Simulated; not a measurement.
# Timings for C5H5BO2: MP2 and CCSD(T)

C5H5BO2 (SMILES O=CC1=CC=CB1O) has 13 atoms, and is taken here as neutral and with spin multiplicity 3, which need not be its ground state. A run at the CCSD(T)/def2-SVP level (137 basis functions) needed 77 s, on 2 threads of an Intel Xeon 6975P-C (Granite Rapids). Every run below took under five minutes.

Neighbour distances include: C–O 1.24 Å, B–O 1.35 Å, C–C 1.39 to 1.46 Å, B–C 1.55 to 1.57 Å. Single points, run with an electronic-structure code. Settings: unrestricted. Each one ran with 2 threads of an Intel Xeon 6975P-C (Granite Rapids).
- MP2 (def2-TZVPP, 318 functions; 8 frozen orbitals): 26 s; energy −368.07098 hartree, correlation energy −1.27158 hartree
- CCSD(T) (def2-SVP, 137 functions; 8 frozen orbitals): 77 s; energy −367.51572 hartree, correlation energy −1.13443 hartree

No cost ratio is given, since the runs differ in settings. ⟨S²⟩ of the unrestricted determinant reaches 2.22, against 2.00 for a pure spin state.

The CCSD(T)/def2-SVP run was launched with `dft run input.yaml --threads 2 --pin off --max-ram 5220MiB --events-out events.jsonl --progress --plain --runs-dir runs`.

Each time is the wall time of a single run on a shared host, where other jobs can slow it. The times of the program are those of a development build of December 2026. Unless noted, its times include a search for a lower state from other starts. Results belong to these settings; their convergence is not shown here.
